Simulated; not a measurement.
# How long does CCSD(T) take for BSi2H2OCl?

BSi2H2OCl has 7 atoms, and is taken here as neutral and with spin multiplicity 1. A run at the CCSD(T)/def2-SVP level (92 basis functions) took 7.5 s, on 1 thread of an Arm Neoverse V1.

Neighbour distances include: Si–Cl 2.11 Å, Si–Si 2.45 Å, B–Si 1.99 Å, B–O 1.21 Å. Single points, computed with an electronic-structure code. Hardware for each run: 1 thread of an Arm Neoverse V1.
- PBE0 (def2-TZVPD, 227 functions; also forces): 17 s; energy −1140.06773 hartree, HOMO–LUMO gap 3.30 eV, dipole 3.89 D
- MP2 (def2-TZVPP, 216 functions; 17 frozen orbitals): 9.3 s; energy −1138.91827 hartree, correlation energy −0.72185 hartree
- CCSD(T) (def2-SVP, 92 functions; 17 frozen orbitals): 7.5 s; energy −1138.34750 hartree, correlation energy −0.63224 hartree

No ratio to PBE0/def2-TZVPD is drawn for MP2/def2-TZVPP or CCSD(T)/def2-SVP, since the runs differ in settings.

Another geometry was used too. Neighbour distances include: Si–Cl 2.08 Å, Si–Si 2.33 Å, B–Si 1.95 Å, B–O 1.19 Å. Single point, computed with an electronic-structure code. Settings: def2-SVP (92 functions); no search from other starts. r²SCAN-D4 took 2.9 s on 1 thread of an Arm Neoverse V1. Result: energy −1139.96141 hartree.

The CCSD(T)/def2-SVP run was launched with `dft run input.yaml --threads 1 --pin off --max-ram 2610MiB --events-out events.jsonl --progress --plain --runs-dir runs`.

Each time is the wall time of a single run on a shared host, where other jobs can slow it. The times of the program are those of a development build of December 2026. Unless noted, its times include a search for a lower state from other starts. The results hold for the settings shown, and need not be converged.
